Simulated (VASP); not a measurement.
# What PBE and r²SCAN cost for HfBi

The system is a crystal of composition HfBi. A run at the r²SCAN level (2 atoms, 12×12×12 k mesh) took 5.0 min in VASP, with 1 MPI rank on an AMD EPYC 9R14 (Zen 4). Every run below took under ten minutes.

Cell: 2 atoms, space group F-43m, edges of 4.572 Å, angles of 60°, 33.78 Å³ per atom. Single points, run with VASP 6.6.1. Settings: a 12×12×12 k mesh; no spin polarisation. Each one ran with 1 MPI rank on an AMD EPYC 9R14 (Zen 4).

| Method | Basis | Gap (eV) | Pressure (GPa) | Wall time |
| --- | --- | --- | --- | --- |
| PBE | PAW (Bi_d, Hf_pv), 500 eV | none | 4.8 | 62 s |
| r²SCAN | PAW (Bi_d, Hf_pv), 550 eV | none | 3.6 | 5.0 min |

No ratio is drawn from the two times, since the runs differ in settings. The time of r²SCAN includes a first step with PBE, which took 56 s.

Each step of the r²SCAN run was launched with `mpirun -np 1 vasp_std > vasp.out`.

Times are wall-clock times, each measured once on a host shared with other jobs, which makes it rough. Results belong to these settings; their convergence is not shown here.
